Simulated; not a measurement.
# What HF and B3LYP cost for AlBH4O2Cl2

AlBH4O2Cl2 has 10 atoms, and is taken here as neutral and with spin multiplicity 1. A geometry optimisation at the B3LYP/cc-pVDZ level (116 basis functions) finished in 1.7 min, on 4 threads of an Arm Neoverse V1. Every run below took under five minutes.

Neighbour distances at the start include: B–Cl 1.77 to 1.84 Å, Al–O 1.75 Å, B–O 1.34 Å, Al–H 1.58 to 1.59 Å. No bond of normal length joins BHOCl2 and AlH3O, which come within 2.57 Å. Geometry optimisation, computed with an electronic-structure code. Settings: cc-pVDZ (116 functions). B3LYP took 1.7 min on 4 threads of an Arm Neoverse V1. Result: energy −1340.82928 hartree, dipole 5.30 D.

Neighbour distances at the start include: B–Cl 1.76 to 1.84 Å, Al–O 1.71 Å, B–O 1.33 Å, Al–H 1.58 Å. No bond of normal length joins BHOCl2 and AlH3O, which come within 2.58 Å. Geometry optimisation, computed with an electronic-structure code. Settings: 6-31G* (110 functions). HF took 25 s on 2 threads of an Intel Xeon 6975P-C (Granite Rapids). Result: energy −1337.78227 hartree, dipole 2.02 D.

The B3LYP/cc-pVDZ run was launched with `dft run input.yaml --threads 4 --pin off --max-ram 5120MiB --backend cpu --events-out ev --progress --plain --runs-dir out`.

Times are wall-clock times, each measured once on a shared host, where other jobs can slow it. The program was a development build of December 2026, and later builds may differ in speed. Unless noted, its times include a search for a lower state from other starts. The results hold for the settings shown, and need not be converged.
